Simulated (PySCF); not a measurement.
# What PBE and B3LYP cost for C2H3GdN

C2H3GdN has 7 atoms, and is taken here with a charge of +3 and with spin multiplicity 1. A run at the B3LYP level (90 basis functions) took 3.8 s in PySCF, on 2 threads of an Arm Neoverse V2, building on an earlier run. Every run below took under ten seconds.

Neighbour distances include: Gd–N 2.16 Å, Gd–C 3.36 Å, C–N 1.20 Å, C–C 1.41 Å. Single points with forces, run with PySCF 2.14.0. Settings: Gd lcecp-1-SVP with ECP53, N def2-SVP, C def2-SVP, H def2-SVP (90 functions); density fitting; 7 f electrons in the core, outside the multiplicity; started from an earlier run. Hardware for each run: 2 threads of an Arm Neoverse V2.

| Method | Energy (hartree) | HOMO–LUMO gap (eV) | Wall time |
| --- | --- | --- | --- |
| PBE | −167.15927 | 3.44 | 4.4 s |
| revPBE | −167.32638 | 3.44 | 4.4 s |
| B3LYP | −167.32653 | 4.96 | 3.8 s |
| TPSSh | −167.33043 | 4.50 | 6.2 s |

No ratio to PBE is drawn for B3LYP or TPSSh, because of a start from an earlier run.

The B3LYP run was launched with `OMP_NUM_THREADS=2 python run.py`.

Times are wall-clock times, each measured once on a host shared with other jobs, which makes it rough. The results hold for the settings shown, and need not be converged.
